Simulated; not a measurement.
# How long does CCSD(T) take for C3H3N3O2?

C3H3N3O2 (SMILES O=COc1ncn[nH]1) has 11 atoms, and is taken here as neutral and with spin multiplicity 1. A run at the CCSD(T)/def2-SVP level (127 basis functions) took 72 s, on 2 threads of an Intel Xeon at 2.5 GHz (Skylake/Cascade Lake). Every run below took under five minutes.

Neighbour distances include: C–O 1.21 to 1.37 Å, N–N 1.35 Å, C–N 1.32 to 1.37 Å, N–H 1.02 Å. Single points, computed with an electronic-structure code. Each one ran with 2 threads of an Intel Xeon at 2.5 GHz (Skylake/Cascade Lake).
- MP2 (def2-TZVPP, 290 functions; 8 frozen orbitals): 29 s; energy −430.08799 hartree, correlation energy −1.52215 hartree
- CCSD(T) (def2-SVP, 127 functions; 8 frozen orbitals): 72 s; energy −429.36263 hartree, correlation energy −1.30026 hartree

No cost ratio is given, since the runs differ in settings.

Another geometry was used too. Neighbour distances include: C–O 1.20 to 1.35 Å, N–N 1.34 Å, C–N 1.31 to 1.35 Å, N–H 1.01 Å. Single point, run with an electronic-structure code. Settings: def2-SVP (127 functions); no search from other starts. r²SCAN-D4 took 4.8 s on 2 threads of an Intel Xeon at 2.5 GHz (Skylake/Cascade Lake). Result: energy −430.26788 hartree, HOMO–LUMO gap 4.78 eV.

The CCSD(T)/def2-SVP run was launched with `dft run input.yaml --threads 2 --pin off --max-ram 5220MiB --events-out events.jsonl --progress --plain --runs-dir runs`.

Each time is the wall time of a single run on a shared host, where other jobs can slow it. The times of the program are those of a development build of December 2026. Unless noted, its times include a search for a lower state from other starts. The results hold for the settings shown, and need not be converged.
